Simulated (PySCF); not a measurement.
C4H16AlCl4O4: results and run times by method

C4H16AlCl4O4 (SMILES CO.CO.CO.CO.[Cl][Al-]([Cl])([Cl])[Cl]) has 29 atoms, and is taken here with a charge of −1 and with spin multiplicity 1. An NMR calculation at the PBE0/pcSseg-1 level (336 basis functions) finished in 4.5 min in PySCF, on 1 thread of an Arm Neoverse N1.

Neighbour distances: Al–Cl 2.10 to 2.14 Å, C–O 1.41 Å, O–H 0.97 to 0.98 Å, C–H 1.09 to 1.10 Å. No bond of normal length joins its 5 pieces, which come within 1.81 Å. NMR calculations, computed with PySCF 2.14.0 (with in-house routines). Settings: density fitting. Hardware for each run: 1 thread of an Arm Neoverse N1.

Method     Basis                     Mean C shielding (ppm)  Mean H shielding (ppm)  HOMO–LUMO gap (eV)  Wall time  Notes
BHandHLYP  6-31G (169 functions)     154.4                   29.95                   10.20               89 s
PBE0       pcSseg-1 (336 functions)  133.7                   28.12                   8.30                4.5 min    also field gradients

No cost ratio is given, since the runs differ in settings.

Each time is the wall time of a single run on a shared host, where other jobs can slow it. The results hold for the settings shown, and need not be converged.
